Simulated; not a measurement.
# What PBE and r²SCAN cost for Sc3Te4

The system is a crystal of composition Sc3Te4. A run at the r²SCAN level (7 atoms, 6×6×6 k mesh) finished in 98 s, on 1 thread of an Arm Neoverse V2.

Cell: 7 atoms, space group R3m, edges of 14.221 Å, angles of 16.8°, 29.97 Å³ per atom. Single points with forces and stress, computed with an electronic-structure code. Settings: a 6×6×6 k mesh; no spin polarisation.

| Method | Basis | Gap (eV) | Pressure (GPa) | Largest force (eV/Å) | Wall time | Hardware |
| --- | --- | --- | --- | --- | --- | --- |
| PBE-D3(BJ) | PAW, 420 eV | none | −2.6 | 0.124 | 17 s | 2 threads, Arm Neoverse V1 |
| r²SCAN | PAW, 500 eV | none | −0.5 | 0.198 | 98 s | 1 thread, Arm Neoverse V2 |

No ratio is drawn from the two times, since the runs differ in hardware and settings.

The r²SCAN run was launched with `dft run input.yaml --threads 1 --pin off --max-ram 2560MiB --backend cpu --events-out ev --progress --plain --runs-dir out`.

Times are wall-clock times, each measured once on a host shared with other jobs, which makes it rough. The times of the program are those of a development build of December 2026. Results belong to these settings; their convergence is not shown here.
